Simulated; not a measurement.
# Timings for PNHO: PBE, CCSD(T) and more

PNHO has 4 atoms, and is taken here with a charge of +1 and with spin multiplicity 1. A run at the CCSD(T)/def2-QZVPP level (214 basis functions) finished in 3.0 min, on 1 thread of an Arm Neoverse V1. Every run below took under five minutes.

Neighbour distances: P–N 1.67 Å, N–O 1.25 Å, N–H 1.03 Å. Single points, run with an electronic-structure code.

| Method | Basis | Energy (hartree) | Correlation energy (hartree) | Wall time | Hardware | Notes |
| --- | --- | --- | --- | --- | --- | --- |
| BLYP | def2-QZVPP (214 functions) | −471.55520 | – | 63 s | 1 thread, Arm Neoverse V1 | unrestricted |
| PBE | def2-QZVPP (214 functions) | −471.26982 | – | 62 s | 1 thread, Arm Neoverse V1 | unrestricted |
| B97M-V | def2-QZVPP (214 functions) | −471.42367 | – | 3.2 min | 1 thread, Arm Neoverse V1 | unrestricted |
| r²SCAN | def2-QZVPP (214 functions) | −471.46272 | – | 2.0 min | 1 thread, Arm Neoverse V1 | unrestricted |
| HF | def2-QZVPP (214 functions) | −470.30571 | – | 55 s | 1 thread, Arm Neoverse V1 | unrestricted |
| B3LYP | def2-QZVPP (214 functions) | −471.57061 | – | 58 s | 1 thread, Arm Neoverse V1 | unrestricted |
| PBE0 | def2-QZVPP (214 functions) | −471.28075 | – | 52 s | 1 thread, Arm Neoverse V1 | unrestricted |
| ωB97M-V | def2-QZVPP (214 functions) | −471.49040 | – | 3.0 min | 1 thread, Arm Neoverse V1 | unrestricted |
| B2PLYP | def2-QZVPP (214 functions) | −471.34790 | – | 87 s | 1 thread, Arm Neoverse V1 | 7 frozen orbitals; unrestricted |
| CCSD(T) | def2-TZVPP (118 functions) | −470.82806 | −0.61277 | 7.0 s | 1 × NVIDIA H100 + 2 threads, AMD EPYC 7R13 (Zen 3) | 7 frozen orbitals |
| CCSD(T) | def2-QZVPP (214 functions) | −470.88104 | −0.64989 | 3.0 min | 1 thread, Arm Neoverse V1 | 7 frozen orbitals |

No ratio to PBE/def2-QZVPP is drawn for the higher levels, because of different hardware or settings or searches for a lower state. ⟨S²⟩ of the unrestricted determinant reaches 1.19, against 0.00 for a pure spin state.

The CCSD(T)/def2-QZVPP run was launched with `dft run in.yaml --threads 1 --pin off --events-out ev --progress --plain --max-ram 2393MiB`.

Times are wall-clock times, each measured once on a host shared with other jobs, which makes it rough. Other jobs may have used the GPU too. The times of the program are those of a development build of December 2026. Unless noted, its times include a search for a lower state from other starts. Results belong to these settings; their convergence is not shown here.
